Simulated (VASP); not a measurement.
# How long does HSE06 take for Cu2SnCSe4?

The system is a crystal of composition Cu2SnCSe4. A run at the HSE06 level (8 atoms, 2×2×2 k mesh) finished in 21 min in VASP, with 1 MPI rank on an Intel Xeon Platinum 8375C (Ice Lake).

Cell: 8 atoms, space group I-4, edges of 5.540, 5.540 and 6.777 Å, angles of 65.9°, 65.9° and 90°, 21.22 Å³ per atom. Single points with forces and stress, computed with VASP 6.6.1. Settings: no spin polarisation.

| Method | Basis | k mesh | Gap (eV) | Pressure (GPa) | Largest force (eV/Å) | Wall time | Hardware | Notes |
| --- | --- | --- | --- | --- | --- | --- | --- | --- |
| PBE | PAW (C, Cu, Se, Sn_d), 600 eV | 5×5×5 | 0.71 | 6.2 | 1.610 | 3.6 min | 1 MPI rank, Intel Xeon |  |
| HSE06 | PAW (C, Cu, Se, Sn_d), 520 eV | 2×2×2 | 1.19 | 4.4 | 1.253 | 21 min | 1 MPI rank, Intel Xeon Platinum 8375C (Ice Lake) | also fields on a grid |

No cost ratio is given, since the runs differ in hardware and settings. The forces show that the atoms are well away from equilibrium. The time of HSE06 includes a first step with PBE, which took 83 s.

Each step of the HSE06 run was launched with `mpirun -np 1 vasp_std > vasp.out`.

Each time is the wall time of a single run on a host shared with other jobs, which makes it rough. Gaps are read on the k mesh, which can miss the band edges. Results belong to these settings; their convergence is not shown here.
